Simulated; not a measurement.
# RbTlBr2 at 2 levels of theory: results, times and hardware

The system is a crystal of composition RbTlBr2. A relaxation of cell and atoms at the r²SCAN+rVV10 level (4 atoms, 6×6×6 k mesh) needed 92 s, on 2 threads of an AMD EPYC 7R13 (Zen 3). Every run below took under five minutes.

Starting cell: 4 atoms, space group R-3m, edges of 9.913 Å, angles of 29.8°, 53.40 Å³ per atom. Relaxation of cell and atoms, computed with an electronic-structure code. Settings: plane waves to 500 eV with PAW; a 6×6×6 k mesh; no spin polarisation. r²SCAN+rVV10 took 92 s on 2 threads of an AMD EPYC 7R13 (Zen 3). Result: relaxed volume 51.08 Å³/atom, gap 1.88 eV.

Starting cell: 4 atoms, space group R-3m, edges of 9.375 Å, angles of 28°, 40.01 Å³ per atom. Relaxation of cell and atoms, run with an electronic-structure code. Further output: fields on a grid. Settings: plane waves to 420 eV with PAW; a 6×6×6 k mesh; no spin polarisation. PBEsol took 25 s on 2 threads of an AMD EPYC 7R13 (Zen 3). Result: relaxed volume 53.40 Å³/atom, gap 1.79 eV.

The r²SCAN+rVV10 run was launched with `dft run input.yaml --threads 2 --pin off --max-ram 20275MiB --backend cpu --events-out ev --progress --plain --runs-dir out`.

Each time is the wall time of a single run on a shared host, where other jobs can slow it. The program was a development build of December 2026, and later builds may differ in speed. Gaps are read on the k mesh, which can miss the band edges. The results hold for the settings shown, and need not be converged.
